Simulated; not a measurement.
# What PBE and CCSD(T) cost for C3H2F

C3H2F has 6 atoms, and is taken here with a charge of +1 and with spin multiplicity 1. A run at the CCSD(T)/def2-TZVPP level (152 basis functions) took 8.0 s, on 2 threads of an Intel Xeon 6975P-C (Granite Rapids). Every run below took under ten seconds.

Neighbour distances: C–F 1.63 Å, C–C 1.27 to 1.54 Å, F–H 0.95 Å, C–H 1.08 Å. Single points, computed with an electronic-structure code. Settings: def2-TZVPP (152 functions). Each run used 2 threads of an Intel Xeon 6975P-C (Granite Rapids).

| Method | Energy (hartree) | Correlation energy (hartree) | HOMO–LUMO gap (eV) | Wall time | Notes |
| --- | --- | --- | --- | --- | --- |
| PBE-D4 | −214.63924 | – | – | 0.60 s |  |
| r²SCAN-D4 | −214.76325 | – | – | 1.0 s |  |
| B3LYP-D4 | −214.87928 | – | – | 0.85 s |  |
| PBE0-D4 | −214.63678 | – | 5.36 | 0.80 s |  |
| ωB97M-V | −214.81179 | – | – | 2.0 s |  |
| CCSD(T) | −214.46981 | −0.72800 | – | 8.0 s | 4 frozen orbitals |

On like hardware and at like settings, ωB97M-V took about 2.0 times as long as r²SCAN-D4, and CCSD(T) about 8.0 times. No ratio to r²SCAN-D4 is drawn for B3LYP-D4 or PBE0-D4, because of a very short run.

The CCSD(T) run was launched with `dft run in.yaml --threads 2 --pin off --events-out ev --progress --plain --max-ram 4352MiB`.

Times are wall-clock times, each measured once on a shared host, where other jobs can slow it. The program was a development build of December 2026, and later builds may differ in speed. Unless noted, its times include a search for a lower state from other starts. The results hold for the settings shown, and need not be converged.
